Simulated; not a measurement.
# The cost of calculations on ZnBSi2H7

ZnBSi2H7 has 11 atoms, and is taken here as neutral and with spin multiplicity 1. A run at the r²SCAN-D4/def2-SVP level (116 basis functions) finished in 3.3 s, on 2 threads of an Arm Neoverse V1. Every run below took under ten seconds.

Neighbour distances: Zn–Si 2.39 Å, Si–Si 2.33 Å, Si–H 1.47 to 1.65 Å, B–H 1.18 to 1.36 Å. Single points, computed with an electronic-structure code. Each one ran with 2 threads of an Arm Neoverse V1.

| Method | Basis | Energy (hartree) | Wall time | Notes |
| --- | --- | --- | --- | --- |
| r²SCAN-D4 | def2-SVP (116 functions) | −2386.78940 | 3.3 s | no search from other starts |
| HF | STO-3G (48 functions) | −2356.82790 | 1.8 s |  |

No ratio is drawn from the two times, since the runs differ in settings.

The r²SCAN-D4/def2-SVP run was launched with `dft run input.yaml --threads 2 --pin off --max-ram 4350MiB --events-out events.jsonl --progress --plain --runs-dir runs`.

Times are wall-clock times, each measured once on a shared host, where other jobs can slow it. The program was a development build of December 2026, and later builds may differ in speed. Unless noted, its times include a search for a lower state from other starts. The results hold for the settings shown, and need not be converged.
